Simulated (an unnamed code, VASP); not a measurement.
# How long does r²SCAN take for Ca3BN3?

The system is a crystal of composition Ca3BN3. A run at the r²SCAN level (7 atoms, 7×7×3 k mesh) finished in 5.2 min in VASP, with 1 MPI rank on an Intel Xeon Platinum 8375C (Ice Lake).

Starting cell: 7 atoms, space group P4/mmm, edges of 3.566, 3.566 and 8.164 Å, angles of 90°, 14.83 Å³ per atom. Relaxation of cell and atoms, run with the unnamed code. Settings: plane waves to 420 eV with PAW; a 10×10×6 k mesh; no spin polarisation; PBE. Result: relaxed volume 14.83 Å³/atom, gap 0.59 eV.

Another cell: 7 atoms, space group P4/mmm, edges of 3.567, 3.567 and 8.255 Å, angles of 90°, 15.01 Å³ per atom. Single point with forces and stress, computed with VASP 6.6.1. Settings: plane waves to 660 eV with PAW (B, Ca_sv, N); a 7×7×3 k mesh; no spin polarisation. r²SCAN took 5.2 min with 1 MPI rank on an Intel Xeon Platinum 8375C (Ice Lake). Result: gap 0.70 eV, pressure −2.5 GPa, largest force 0.549 eV/Å.

The forces show that the atoms are well away from equilibrium. The time of r²SCAN includes a first step with PBE, which took 93 s.

Each step of the r²SCAN run was launched with `mpirun -np 1 vasp_std > vasp.out`.

Each time is the wall time of a single run on a shared host, where other jobs can slow it. The unnamed code was a development build of December 2026. Gaps are read on the k mesh, which can miss the band edges. Results belong to these settings; their convergence is not shown here.
